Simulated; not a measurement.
# How long does HSE06 take for ZrZn15Sn16P32?

The system is a supercell of composition ZrZn15Sn16P32 with a charge of +2 per cell. A run at the HSE06 level (64 atoms, 1×1×1 shifted k mesh) took 25 s, on one NVIDIA GB200 GPU and 8 threads of an Arm Neoverse V2. Every run below took under a minute.

Cell: 64 atoms, edges of 11.244, 11.244 and 11.281 Å, angles of 90°, 22.28 Å³ per atom. Single point with forces, populations and analysis of states, computed with an electronic-structure code. Settings: plane waves to 420 eV with PAW; a 1×1×1 shifted k mesh; no spin polarisation; symmetry off. HSE06 took 25 s on one NVIDIA GB200 GPU and 8 threads of an Arm Neoverse V2. Result: gap 1.59 eV, largest force 0.395 eV/Å.

Starting cell: 64 atoms, edges of 11.244, 11.244 and 11.281 Å, angles of 90°, 22.28 Å³ per atom. Its atoms' positions may differ from those above. Relaxation of the atoms, run with an electronic-structure code. Further output: populations. Settings: plane waves to 420 eV with PAW; a 1×1×1 shifted k mesh; no spin polarisation; symmetry off. PBEsol took 5.4 s on one NVIDIA GB200 GPU and 8 threads of an Arm Neoverse V2. Result: gap 0.84 eV.

The HSE06 run was launched with `dft run in.yaml --threads 8 --pin off --max-ram 118750MiB --runs-dir r --events-out ev --progress --plain --backend cuda --devices 0, --max-vram 170GiB`.

Times are wall-clock times, each measured once on a shared host, where other jobs can slow it. Other jobs may have used the GPU too. The times of the program are those of a development build of December 2026. Gaps lie between the cell's highest filled and lowest empty level on the k mesh. The results hold for the settings shown, and need not be converged.
